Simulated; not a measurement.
# How long does CCSD(T) take for C5H7NO2?

C5H7NO2 (SMILES N#CCCCC(=O)O) has 15 atoms, and is taken here as neutral and with spin multiplicity 1. A run at the CCSD(T)/def2-SVP level (147 basis functions) finished in 38 s, on 4 threads of an Arm Neoverse V2. Every run below took under a minute.

Neighbour distances include: C–O 1.21 to 1.35 Å, C–N 1.16 Å, C–C 1.47 to 1.54 Å, O–H 0.97 Å. Single points, run with an electronic-structure code. Hardware for each run: 4 threads of an Arm Neoverse V2.
- MP2 (def2-TZVPP, 346 functions; 8 frozen orbitals): 8.7 s; energy −399.23991 hartree, correlation energy −1.46691 hartree
- CCSD(T) (def2-SVP, 147 functions; 8 frozen orbitals): 38 s; energy −398.59173 hartree, correlation energy −1.28086 hartree

No cost ratio is given, since the runs differ in settings.

Another geometry was used too. Neighbour distances include: C–O 1.20 to 1.34 Å, C–N 1.14 Å, C–C 1.44 to 1.54 Å, O–H 0.97 Å. Single point, computed with an electronic-structure code. Settings: def2-SVP (147 functions); no search from other starts. r²SCAN-D4 took 2.0 s on 4 threads of an Arm Neoverse V2. Result: energy −399.43623 hartree.

The CCSD(T)/def2-SVP run was launched with `dft run input.yaml --threads 4 --pin off --max-ram 7830MiB --events-out events.jsonl --progress --plain --runs-dir runs`.

Each time is the wall time of a single run on a shared host, where other jobs can slow it. The times of the program are those of a development build of December 2026. Unless noted, its times include a search for a lower state from other starts. The results hold for the settings shown, and need not be converged.
